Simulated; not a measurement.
What PBE and r²SCAN cost for GeSiO4

The system is a crystal of composition GeSiO4. A run at the r²SCAN level (6 atoms, 6×6×6 k mesh) finished in 14 s, on 1 thread of an Intel Xeon 6975P-C (Granite Rapids), building on an earlier run. Every run below took under five minutes.

Cell: 6 atoms, space group F-43m, edges of 5.466 Å, angles of 60°, 19.24 Å³ per atom. Single points, computed with an electronic-structure code. Settings: a 6×6×6 k mesh; no spin polarisation. Each run used 1 thread of an Intel Xeon 6975P-C (Granite Rapids).

Method  Basis        Gap (eV)  Pressure (GPa)  Wall time  Notes
PBE     PAW, 420 eV  4.04      0.0             60 s       also forces, stress, bands on a path, DOS, Bader charges, populations and fields on a grid
r²SCAN  PAW, 500 eV  4.80      –               14 s       started from an earlier run; also analysis of states

No cost ratio is given, since the runs differ in settings.

The r²SCAN run was launched with:
    dft run input.yaml --threads 1 --pin off --max-ram 2048MiB --backend cpu --events-out ev --progress --plain --runs-dir out

Each time is the wall time of a single run on a shared host, where other jobs can slow it. The times of the program are those of a development build of December 2026. Gaps are read on the k mesh, which can miss the band edges. Results belong to these settings; their convergence is not shown here.
